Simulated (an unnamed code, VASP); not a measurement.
# BeIr: results and run times by method

The system is a crystal of composition BeIr. A relaxation of cell and atoms at the r²SCAN level (2 atoms, 12×12×12 k mesh) needed 94 s in VASP, with 1 MPI rank on an AMD EPYC 9R45 (Zen 5).

Starting cell: 2 atoms, space group Pm-3m, edges of 2.778 Å, angles of 90°, 10.72 Å³ per atom. Relaxation of cell and atoms, run with VASP 6.6.1. Settings: plane waves to 600 eV with PAW (Be, Ir); a 12×12×12 k mesh; no spin polarisation. r²SCAN took 94 s with 1 MPI rank on an AMD EPYC 9R45 (Zen 5). Result: relaxed volume 10.85 Å³/atom, no gap.

The time of r²SCAN includes a first step with PBE, which took 7.4 s.

Starting cell: 2 atoms, space group Pm-3m, edges of 2.799 Å, angles of 90°, 10.97 Å³ per atom. Relaxation of cell and atoms, run with the unnamed code. Settings: plane waves to 420 eV with PAW; a 20×20×20 k mesh; no spin polarisation; PBE. Result: relaxed volume 10.97 Å³/atom, no gap.

Each step of the r²SCAN run was launched with `mpirun -np 1 vasp_std > vasp.out`.

Each time is the wall time of a single run on a shared host, where other jobs can slow it. The unnamed code was a development build of December 2026. Results belong to these settings; their convergence is not shown here.
